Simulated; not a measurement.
GeH2O2Cl2 at 12 levels of theory: results, times and hardware

GeH2O2Cl2 has 7 atoms, and is taken here as neutral and with spin multiplicity 1. A run at the CCSD(T)/def2-TZVPP level (222 basis functions) took 23 s, on 8 threads of an Intel Xeon 6975P-C (Granite Rapids).

Neighbour distances: Ge–Cl 2.12 to 2.15 Å, Ge–O 1.64 to 2.10 Å, O–H 0.97 Å. The geometry need not be a minimum. Single points, run with an electronic-structure code. Each run used 8 threads of an Intel Xeon 6975P-C (Granite Rapids).

Method     Basis                       Energy (hartree)  Correlation energy (hartree)  HOMO–LUMO gap (eV)  Wall time  Notes
LDA        def2-TZVPP (222 functions)  −3142.04291       –                             –                   0.75 s
PBE-D4     def2-TZVPP (222 functions)  −3148.40468       –                             –                   1.1 s
B97M-V     def2-TZVPP (222 functions)  −3148.56555       –                             –                   2.8 s
r²SCAN-D4  def2-TZVPP (222 functions)  −3149.10238       –                             –                   2.0 s
HF         STO-3G (48 functions)       −3109.79342       –                             –                   0.15 s
B3LYP-D4   def2-TZVPP (222 functions)  −3149.32049       –                             –                   1.5 s
PBE0-D4    def2-TZVPP (222 functions)  −3148.51967       –                             6.29                1.8 s
ωB97M-V    def2-TZVPP (222 functions)  −3149.03682       –                             –                   3.3 s
B2PLYP     def2-TZVPP (222 functions)  −3148.51974       –                             –                   2.8 s      21 frozen orbitals
MP2        def2-QZVPP (403 functions)  −3146.96345       −1.46310                      –                   7.5 s      21 frozen orbitals
RPA@PBE    def2-TZVPP (222 functions)  −3147.06266       −1.72371                      –                   2.1 s      21 frozen orbitals
CCSD(T)    def2-TZVPP (222 functions)  −3146.61466       −1.18989                      –                   23 s       21 frozen orbitals

At the same numerical settings on the same kind of machine, B2PLYP/def2-TZVPP took about 2.7 times as long as PBE-D4/def2-TZVPP, RPA@PBE/def2-TZVPP about 2.0 times and CCSD(T)/def2-TZVPP about 21 times. No ratio to PBE-D4/def2-TZVPP is drawn for MP2/def2-QZVPP, since the runs differ in settings.

The CCSD(T)/def2-TZVPP run was launched with:
    dft run in.yaml --threads 8 --pin off --events-out ev --progress --plain --max-ram 19148MiB

Times are wall-clock times, each measured once on a shared host, where other jobs can slow it. The times of the program are those of a development build of December 2026. Unless noted, its times include a search for a lower state from other starts. The results hold for the settings shown, and need not be converged.
